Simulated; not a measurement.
# ScSi2H7O3: results and run times by method

ScSi2H7O3 has 13 atoms, and is taken here as neutral and with spin multiplicity 1. A run at the r²SCAN-D4/def2-SVP level (144 basis functions) needed 3.6 s, on 2 threads of an Arm Neoverse V2. Every run below took under ten seconds.

Neighbour distances include: Sc–Si 2.84 Å, Sc–O 1.82 to 2.29 Å, Si–O 1.57 to 1.76 Å, Sc–H 1.74 Å. Single points, computed with an electronic-structure code. Each run used 2 threads of an Arm Neoverse V2.
- r²SCAN-D4 (def2-SVP, 144 functions; no search from other starts): 3.6 s; energy −1569.15313 hartree, HOMO–LUMO gap 4.23 eV
- HF (STO-3G, 58 functions): 0.38 s; energy −1549.28428 hartree

No ratio is drawn from the two times, since the runs differ in settings.

The r²SCAN-D4/def2-SVP run was launched with `dft run input.yaml --threads 2 --pin off --max-ram 6090MiB --events-out events.jsonl --progress --plain --runs-dir runs`.

Times are wall-clock times, each measured once on a shared host, where other jobs can slow it. The times of the program are those of a development build of December 2026. Unless noted, its times include a search for a lower state from other starts. Results belong to these settings; their convergence is not shown here.
